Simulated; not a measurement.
# GaBHCl at 13 levels of theory: results, times and hardware

GaBHCl has 4 atoms, and is taken here as neutral and with spin multiplicity 3, which need not be its ground state. A run at the CCSDT(Q)/cc-pVDZ level (64 basis functions) needed 70 s, on 1 thread of an AMD EPYC 7R43 (Zen 3). Every run below took under five minutes.

Neighbour distances: Ga–Cl 2.11 Å, Ga–B 1.91 Å, B–H 1.18 Å. The geometry need not be a minimum. Single points, computed with an electronic-structure code.

| Method | Basis | Energy (hartree) | Correlation energy (hartree) | Wall time | Hardware | Notes |
| --- | --- | --- | --- | --- | --- | --- |
| PBE | cc-pVDZ (64 functions) | −2409.89387 | – | 2.2 s | 1 thread, AMD EPYC 7R43 (Zen 3) | unrestricted |
| r²SCAN | cc-pVDZ (64 functions) | −2410.36194 | – | 5.5 s | 1 thread, AMD EPYC 7R43 (Zen 3) | unrestricted |
| HF | cc-pVDZ (64 functions) | −2407.94896 | – | 1.9 s | 1 thread, AMD EPYC 7R43 (Zen 3) | unrestricted |
| B3LYP | cc-pVDZ (64 functions) | −2410.48202 | – | 3.5 s | 1 thread, AMD EPYC 7R43 (Zen 3) | unrestricted |
| PBE0 | cc-pVDZ (64 functions) | −2409.97803 | – | 3.7 s | 1 thread, AMD EPYC 7R43 (Zen 3) | unrestricted |
| ωB97M-V | cc-pVDZ (64 functions) | −2410.27099 | – | 15 s | 1 thread, AMD EPYC 7R43 (Zen 3) | unrestricted |
| B2PLYP | cc-pVDZ (64 functions) | −2409.81808 | – | 4.2 s | 1 thread, AMD EPYC 7R43 (Zen 3) | 20 frozen orbitals; unrestricted |
| MP2 | cc-pVDZ (64 functions) | −2408.21043 | −0.26147 | 1.5 s | 1 thread, Arm Neoverse V1 | 15 frozen orbitals; unrestricted |
| RPA@PBE | cc-pVDZ (64 functions) | −2408.35134 | −0.43821 | 4.0 s | 1 thread, AMD EPYC 7R43 (Zen 3) | 20 frozen orbitals; unrestricted |
| SC-NEVPT2(4,4) | cc-pVDZ (64 functions) | −2408.18726 | – | 8.0 s | 1 thread, AMD EPYC 7R43 (Zen 3) | frozen core; restricted open-shell |
| CCSD(T) | cc-pVDZ (64 functions) | −2408.23117 | −0.28221 | 8.0 s | 1 thread, AMD EPYC 7R43 (Zen 3) | 20 frozen orbitals; unrestricted |
| CCSDT | 6-31G (53 functions) | −2407.73747 | −0.13705 | 2.0 min | 1 thread, Arm Neoverse V1 | 20 frozen orbitals; unrestricted; also forces |
| CCSDT(Q) | cc-pVDZ (64 functions) | −2408.23319 | −0.28422 | 70 s | 1 thread, AMD EPYC 7R43 (Zen 3) | 20 frozen orbitals; unrestricted |

No ratio to PBE/cc-pVDZ is drawn for the higher levels, because of different hardware or settings or searches for a lower state. CCSDT(Q)/cc-pVDZ lies 2.02 millihartree below CCSD(T)/cc-pVDZ.

The CCSDT(Q)/cc-pVDZ run was launched with `dft run in.yaml --threads 1 --pin off --events-out ev --progress --plain --max-ram 2393MiB`.

Times are wall-clock times, each measured once on a shared host, where other jobs can slow it. The program was a development build of December 2026, and later builds may differ in speed. Unless noted, its times include a search for a lower state from other starts. Results belong to these settings; their convergence is not shown here.
